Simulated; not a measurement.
C3H7NO at 11 levels of theory: results, times and hardware

C3H7NO (SMILES CC1(N)CO1) has 12 atoms, and is taken here as neutral and with spin multiplicity 1. A run at the CCSD(T)/def2-TZVPP level (253 basis functions) needed 3.2 min, on 4 threads of an Arm Neoverse V1. Every run below took under five minutes.

Neighbour distances include: C–O 1.42 to 1.44 Å, C–N 1.41 Å, C–C 1.45 to 1.50 Å, N–H 1.01 Å. Single points, computed with an electronic-structure code. Each one ran with 4 threads of an Arm Neoverse V1.

Method     Basis                       Energy (hartree)  Correlation energy (hartree)  HOMO–LUMO gap (eV)  Dipole (D)  Wall time  Notes
LDA        def2-TZVPP (253 functions)  −246.48598        –                             5.88                –           1.6 s
BLYP-D4    def2-TZVPP (253 functions)  −248.49569        –                             5.73                –           2.5 s
B97M-V     def2-TZVPP (253 functions)  −248.54493        –                             6.50                –           10 s
r²SCAN-D4  def2-TZVPP (253 functions)  −248.43531        –                             6.96                0.92        5.5 s      also forces
HSE06-D4   def2-TZVPP (253 functions)  −248.28004        –                             7.43                –           3.4 s
LC-ωPBE    def2-TZVPP (253 functions)  −248.42566        –                             13.09               –           2.5 s
PBE0-D4    def2-TZVPP (253 functions)  −248.29390        –                             8.21                –           3.4 s
PBE-QIDH   def2-TZVPP (253 functions)  −248.25133        –                             –                   –           6.5 s      5 frozen orbitals
MP2        def2-QZVPP (495 functions)  −248.08487        −1.02380                      –                   –           36 s       5 frozen orbitals
RPA@PBE    def2-TZVPP (253 functions)  −248.52683        −1.52905                      –                   –           6.0 s      5 frozen orbitals
CCSD(T)    def2-TZVPP (253 functions)  −248.07861        −1.02921                      –                   –           3.2 min    5 frozen orbitals

With matching settings and hardware, PBE-QIDH/def2-TZVPP took about 4.1 times as long as LDA/def2-TZVPP, RPA@PBE/def2-TZVPP about 3.8 times and CCSD(T)/def2-TZVPP about 120 times. No ratio to LDA/def2-TZVPP is drawn for r²SCAN-D4/def2-TZVPP or MP2/def2-QZVPP, since the runs differ in settings.

The CCSD(T)/def2-TZVPP run was launched with:
    dft run in.yaml --threads 4 --pin off --events-out ev --progress --plain --max-ram 10444MiB

Each time is the wall time of a single run on a host shared with other jobs, which makes it rough. The program was a development build of December 2026, and later builds may differ in speed. Unless noted, its times include a search for a lower state from other starts. Results belong to these settings; their convergence is not shown here.
